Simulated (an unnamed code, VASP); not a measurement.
Hf17O31 at 3 levels of theory: results, times and hardware

The system is a supercell of composition Hf17O31. A run at the HSE06 level (48 atoms, 1×1×1 shifted k mesh) took 53 s in the unnamed code, on one NVIDIA H100 GPU and 4 threads of an AMD EPYC 7R13 (Zen 3).

Cell: 48 atoms, edges of 10.192, 10.353 and 5.271 Å, angles of 90°, 99.6° and 90°, 11.42 Å³ per atom. Single points with forces, populations and analysis of states, run with the unnamed code. Settings: a 1×1×1 shifted k mesh; no spin polarisation; symmetry off. Hardware for each run: one NVIDIA H100 GPU and 4 threads of an AMD EPYC 7R13 (Zen 3).

Method  Basis        Gap (eV)  Largest force (eV/Å)  Wall time
r²SCAN  PAW, 500 eV  0.96      0.455                 15 s
HSE06   PAW, 420 eV  1.48      0.451                 53 s

No cost ratio is given, since the runs differ in settings. At one k point in this cell, the results of HSE06 may be off.

Another structure of this composition: 48 atoms, edges of 8.926 Å, angles of 107.7°, 110.4° and 110.4°, 11.40 Å³ per atom. Single point with forces and stress, run with VASP 6.6.1. Settings: plane waves to 520 eV with PAW (Hf_pv, O); a 2×2×2 shifted k mesh; no spin polarisation. PBE result: gap 0.32 eV, pressure 3.3 GPa, largest force 0.098 eV/Å.

A busy host probably lengthened the run of PBE.

The HSE06 run was launched with:
    dft run in.yaml --threads 4 --pin off --max-ram 61750MiB --runs-dir r --events-out ev --progress --plain --backend cuda --devices 0, --max-vram 37GiB

Each time is the wall time of a single run on a shared host, where other jobs can slow it. Other jobs may have used the GPU too. The times of the unnamed code are those of a development build of December 2026. Gaps lie between the cell's highest filled and lowest empty level on the k mesh. The 1×1×1 mesh is coarse, and a denser one would cost more. The results hold for the settings shown, and need not be converged.
